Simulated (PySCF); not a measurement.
# C3F6PS2: results and run times by method

C3F6PS2 (SMILES FC(F)(F)P(C(=S)[S-])C(F)(F)F) has 12 atoms, and is taken here with a charge of −1 and with spin multiplicity 1. An NMR calculation at the PBE0/pcSseg-1 level (225 basis functions) took 36 s in PySCF, on 1 thread of an Arm Neoverse V2. Every run below took under a minute.

Neighbour distances: C–S 1.66 to 1.68 Å, C–P 1.86 to 1.91 Å, C–F 1.33 to 1.35 Å. NMR calculations, run with PySCF 2.14.0 (with in-house routines). Settings: pcSseg-1 (225 functions); density fitting. Each run used 1 thread of an Arm Neoverse V2.

| Method | Mean C shielding (ppm) | HOMO–LUMO gap (eV) | Wall time | Notes |
| --- | --- | --- | --- | --- |
| PBE0 | 5.4 | 4.26 | 36 s | continuum solvent, methanol |
| WP04 | −9.6 | 3.27 | 38 s | continuum solvent, chloroform |
| ωB97X-D | 1.8 | 7.70 | 52 s | continuum solvent, chloroform |

No ratio to PBE0 is drawn for WP04 or ωB97X-D, since the runs differ in settings.

Times are wall-clock times, each measured once on a shared host, where other jobs can slow it. Results belong to these settings; their convergence is not shown here.
